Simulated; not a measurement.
# How long does MP2 take for C5H12AuN?

C5H12AuN has 19 atoms, and is taken here as neutral and with spin multiplicity 3, which need not be its ground state. A run at the MP2/def2-TZVP level (298 basis functions) needed 17 s, on 4 threads of an Intel Xeon Platinum 8259CL (Cascade Lake), building on an earlier run.

Neighbour distances: Au–C 2.05 to 2.55 Å, C–N 1.17 to 1.41 Å, C–H 1.09 to 1.10 Å. Single points, run with an electronic-structure code. Settings: def2-TZVP (298 functions); unrestricted; no search from other starts; core potential; started from an earlier run. Hardware for each run: 4 threads of an Intel Xeon Platinum 8259CL (Cascade Lake).
- PBE-D4: 8.0 s; energy −387.90219 hartree
- r²SCAN-D4: 14 s; energy −388.10435 hartree
- B3LYP-D4: 17 s; energy −388.27596 hartree
- BHLYP-D4: 22 s; energy −387.89010 hartree
- PBE0-D4: 20 s; energy −387.87539 hartree
- MP2 (6 frozen orbitals): 17 s; energy −386.99353 hartree, correlation energy −1.49116 hartree

No ratio to PBE-D4 is drawn for the higher levels, because of a start from an earlier run.

The MP2 run was launched with `dft run in.yaml --threads 4 --pin off --events-out ev --progress --plain --max-ram 4787MiB`.

Times are wall-clock times, each measured once on a shared host, where other jobs can slow it. The times of the program are those of a development build of December 2026. Results belong to these settings; their convergence is not shown here.
